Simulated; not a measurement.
The cost of calculations on C3H3S

C3H3S has 7 atoms, and is taken here with a charge of +1 and with spin multiplicity 1. A run at the CCSD(T)/def2-TZVPP level (177 basis functions) needed 32 s, on 2 threads of an Arm Neoverse V1. Every run below took under a minute.

Neighbour distances: C–S 1.64 to 1.76 Å, C–C 1.43 to 1.44 Å, C–H 1.09 to 1.10 Å. Single points, computed with an electronic-structure code. Settings: def2-TZVPP (177 functions). Each one ran with 2 threads of an Arm Neoverse V1.

Method     Energy (hartree)  Correlation energy (hartree)  HOMO–LUMO gap (eV)  Wall time  Notes
PBE-D4     −513.60824        –                             –                   2.0 s
r²SCAN-D4  −513.82573        –                             –                   3.7 s
B3LYP-D4   −513.94652        –                             –                   2.5 s
PBE0-D4    −513.64281        –                             3.56                2.4 s
ωB97M-V    −513.85436        –                             –                   7.5 s
CCSD(T)    −513.19160        −0.67755                      –                   32 s       8 frozen orbitals

At the same numerical settings on the same kind of machine, r²SCAN-D4 took about 1.8 times as long as PBE-D4, ωB97M-V about 3.7 times and CCSD(T) about 16 times.

The CCSD(T) run was launched with:
    dft run in.yaml --threads 2 --pin off --events-out ev --progress --plain --max-ram 4352MiB

Each time is the wall time of a single run on a shared host, where other jobs can slow it. The times of the program are those of a development build of December 2026. Unless noted, its times include a search for a lower state from other starts. The results hold for the settings shown, and need not be converged.
